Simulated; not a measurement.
# What PBE and B3LYP cost for CBBr3O

CBBr3O (SMILES BrB(Br)Br.[C-]#[O+]) has 6 atoms, and is taken here as neutral and with spin multiplicity 1. A geometry optimisation at the B3LYP-D4/def2-TZVPP level (237 basis functions) finished in 9.6 min, on 4 threads of an Intel Xeon at 2.5 GHz (Skylake/Cascade Lake). Every run below took under ten minutes.

Neighbour distances at the start: B–Br 1.91 Å, C–O 1.14 Å. No bond of normal length joins BBr3 and CO, which come within 3.28 Å. Geometry optimisations, run with an electronic-structure code. Each run used 4 threads of an Intel Xeon at 2.5 GHz (Skylake/Cascade Lake).

| Method | Basis | Energy (hartree) | Dipole (D) | Wall time |
| --- | --- | --- | --- | --- |
| PBE-D4 | def2-SVP (138 functions) | −7858.38385 | 0.38 | 38 s |
| r²SCAN-D4 | def2-TZVPP (237 functions) | −7860.67299 | 0.20 | 7.7 min |
| HF | def2-SVP (138 functions) | −7853.72187 | 0.02 | 2.3 min |
| B3LYP-D4 | def2-TZVPP (237 functions) | −7860.88735 | 0.26 | 9.6 min |
| PBE0-D4 | def2-TZVPP (237 functions) | −7859.74267 | 0.31 | 8.6 min |

No ratio to PBE-D4/def2-SVP is drawn for r²SCAN-D4/def2-TZVPP, B3LYP-D4/def2-TZVPP or PBE0-D4/def2-TZVPP, since the runs differ in settings.

The B3LYP-D4/def2-TZVPP run was launched with `dft run input.yaml --threads 4 --pin off --max-ram 10240MiB --backend cpu --events-out ev --progress --plain --runs-dir out`.

Times are wall-clock times, each measured once on a shared host, where other jobs can slow it. The times of the program are those of a development build of December 2026. Unless noted, its times include a search for a lower state from other starts. Results belong to these settings; their convergence is not shown here.
